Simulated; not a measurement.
# C2H2AlN: results and run times by method

C2H2AlN (SMILES [CH]1=[N+]2[CH-][Al]12) has 6 atoms, and is taken here as neutral and with spin multiplicity 1. A run at the r²SCAN-D4/def2-SVP level (70 basis functions) took 1.0 s, on 2 threads of an Arm Neoverse V1.

Neighbour distances: Al–N 2.12 Å, Al–C 1.99 Å, C–N 1.28 Å, C–H 1.08 Å. Single points, run with an electronic-structure code. Each one ran with 2 threads of an Arm Neoverse V1.
- r²SCAN-D4 (def2-SVP, 70 functions; no search from other starts): 1.0 s; energy −374.19611 hartree
- HF (STO-3G, 26 functions): 0.10 s; energy −368.51637 hartree

No ratio is drawn from the two times, since the runs differ in settings.

The r²SCAN-D4/def2-SVP run was launched with `dft run input.yaml --threads 2 --pin off --max-ram 4350MiB --events-out events.jsonl --progress --plain --runs-dir runs`.

Times are wall-clock times, each measured once on a shared host, where other jobs can slow it. The times of the program are those of a development build of December 2026. Unless noted, its times include a search for a lower state from other starts. Results belong to these settings; their convergence is not shown here.
